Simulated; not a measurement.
# How long does HSE06 take for Mg108O107F?

The system is a supercell of composition Mg108O107F with a charge of +1 per cell. A run at the HSE06 level (216 atoms, 1×1×1 shifted k mesh) finished in 4.7 min, on one NVIDIA GB300 GPU and 8 threads of an Arm Neoverse V2. Every run below took under five minutes.

Cell: 216 atoms, edges of 12.643 Å, angles of 90°, 9.36 Å³ per atom. Single point with forces, populations and analysis of states, computed with an electronic-structure code. Settings: plane waves to 420 eV with PAW; a 1×1×1 shifted k mesh; no spin polarisation; symmetry off. HSE06 took 4.7 min on one NVIDIA GB300 GPU and 8 threads of an Arm Neoverse V2. Result: gap 6.91 eV, largest force 0.066 eV/Å.

Starting cell: 216 atoms, edges of 12.643 Å, angles of 90°, 9.36 Å³ per atom. Its atoms' positions may differ from those above. Relaxation of the atoms, run with an electronic-structure code. Further output: populations. Settings: plane waves to 420 eV with PAW; a 1×1×1 shifted k mesh; no spin polarisation; symmetry off. PBEsol took 20 s on one NVIDIA GB300 GPU and 8 threads of an Arm Neoverse V2. Result: gap 5.07 eV.

The HSE06 run was launched with `dft run in.yaml --threads 8 --pin off --max-ram 118750MiB --runs-dir r --events-out ev --progress --plain --backend cuda --devices 0,`.

Times are wall-clock times, each measured once on a host shared with other jobs, which makes it rough. Other jobs may have used the GPU too. The times of the program are those of a development build of December 2026. Gaps lie between the cell's highest filled and lowest empty level on the k mesh. The results hold for the settings shown, and need not be converged.
